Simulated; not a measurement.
# What PBE and HSE06 cost for LiNH2

The system is a crystal of composition LiNH2. A run at the HSE06 level (8 atoms, 4×4×4 k mesh) took 30 s, on 4 threads of an Arm Neoverse V1. Every run below took under five minutes.

Cell: 8 atoms, space group C2/c, edges of 5.406, 5.406 and 3.765 Å, angles of 92.3°, 92.3° and 143.4°, 8.13 Å³ per atom. Single points with forces, stress and bands on a path, run with an electronic-structure code. Settings: no spin polarisation. Each one ran with 4 threads of an Arm Neoverse V1.

| Method | Basis | k mesh | Gap (eV) | Pressure (GPa) | Largest force (eV/Å) | Wall time | Notes |
| --- | --- | --- | --- | --- | --- | --- | --- |
| PBE | PAW, 420 eV | 8×8×8 | 2.65 | 2.5 | 0.245 | 6.4 s | also fields on a grid |
| r²SCAN | PAW, 500 eV | 8×8×8 | 3.10 | 0.4 | 0.053 | 12 s |  |
| HSE06 | PAW, 420 eV | 4×4×4 | 4.03 | 0.4 | 0.163 | 30 s |  |
| PBE0 | PAW, 420 eV | 4×4×4 | 4.76 | 0.3 | 0.169 | 29 s |  |

No ratio to PBE is drawn for r²SCAN, HSE06 or PBE0, since the runs differ in settings.

Starting cell: 8 atoms, space group Cc, edges of 3.972, 3.972 and 5.832 Å, angles of 93.8°, 93.8° and 133.9°, 8.17 Å³ per atom. Relaxation of cell and atoms, run with an electronic-structure code. Further output: fields on a grid. Settings: plane waves to 500 eV with PAW; an 8×8×4 k mesh; no spin polarisation. r²SCAN+rVV10 took 4.7 min on 4 threads of an Arm Neoverse V1. Result: relaxed volume 8.13 Å³/atom, gap 3.02 eV.

The HSE06 run was launched with `dft run input.yaml --threads 4 --pin off --max-ram 5529MiB --backend cpu --events-out ev --progress --plain --runs-dir out`.

Each time is the wall time of a single run on a shared host, where other jobs can slow it. The program was a development build of December 2026, and later builds may differ in speed. Gaps are read on the k mesh, which can miss the band edges. The results hold for the settings shown, and need not be converged.
